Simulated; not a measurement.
What PBE and CCSDT(Q) cost for ZnGe

ZnGe has 2 atoms, and is taken here with a charge of +1 and with spin multiplicity 2. A run at the CCSDT(Q)/def2-TZVPP level (112 basis functions) finished in 69 s, on one NVIDIA H100 GPU and 2 threads of an AMD EPYC 7R13 (Zen 3).

Neighbour distances: Zn–Ge 2.42 Å. Single points, run with an electronic-structure code.

Method     Basis                       Energy (hartree)  Correlation energy (hartree)  Wall time  Hardware                                            Notes
PBE        def2-TZVPP (112 functions)  −3855.50239       –                             7.5 s      1 × NVIDIA H100 + 2 threads, AMD EPYC 7R13 (Zen 3)  unrestricted
r²SCAN     def2-TZVPP (112 functions)  −3856.04498       –                             6.0 s      1 × NVIDIA H100 + 2 threads, AMD EPYC 7R13 (Zen 3)  unrestricted; also forces
HF         def2-TZVPP (112 functions)  −3852.89270       –                             15 s       1 thread, AMD EPYC 7R13 (Zen 3)                     unrestricted
B3LYP      def2-TZVPP (112 functions)  −3856.17971       –                             3.8 s      1 × NVIDIA H100 + 2 threads, AMD EPYC 7R13 (Zen 3)  unrestricted
CAM-B3LYP  def2-TZVPP (112 functions)  −3856.30620       –                             2.3 s      1 × NVIDIA H100 + 2 threads, AMD EPYC 7R13 (Zen 3)  unrestricted
HSE06      def2-SVP (63 functions)     −3855.05031       –                             3.5 s      1 thread, AMD EPYC 7R13 (Zen 3)                     unrestricted
B2PLYP     def2-TZVPP (112 functions)  −3855.38964       –                             3.2 s      1 × NVIDIA H100 + 2 threads, AMD EPYC 7R13 (Zen 3)  23 frozen orbitals; unrestricted
RPA@PBE    def2-TZVPP (112 functions)  −3853.57043       −0.73276                      8.5 s      1 × NVIDIA H100 + 2 threads, AMD EPYC 7R13 (Zen 3)  23 frozen orbitals; unrestricted
CCSD(T)    def2-TZVPP (112 functions)  −3853.41891       −0.53170                      13 s       1 × NVIDIA H100 + 2 threads, AMD EPYC 7R13 (Zen 3)  23 frozen orbitals; restricted open-shell; also forces
CCSD(T)    def2-QZVPP (189 functions)  −3853.53915       −0.56961                      12 s       1 × NVIDIA H100 + 2 threads, AMD EPYC 7R13 (Zen 3)  23 frozen orbitals; restricted open-shell
CCSDT(Q)   def2-TZVPP (112 functions)  −3853.41899       −0.52629                      69 s       1 × NVIDIA H100 + 2 threads, AMD EPYC 7R13 (Zen 3)  23 frozen orbitals; unrestricted

No ratio to PBE/def2-TZVPP is drawn for the higher levels, because of different hardware or settings or searches for a lower state. ⟨S²⟩ of the unrestricted determinant reaches 1.01, against 0.75 for a pure spin state. The T1 diagnostic reaches 0.051, so coupled cluster is less dependable here than usual.

The CCSDT(Q)/def2-TZVPP run was launched with:
    dft run in.yaml --threads 2 --pin off --events-out ev --progress --plain --max-ram 24576MiB --backend cuda --devices 0, --max-vram 18GiB

Times are wall-clock times, each measured once on a shared host, where other jobs can slow it. Other jobs may have used the GPU too. The times of the program are those of a development build of December 2026. Unless noted, its times include a search for a lower state from other starts. Results belong to these settings; their convergence is not shown here.
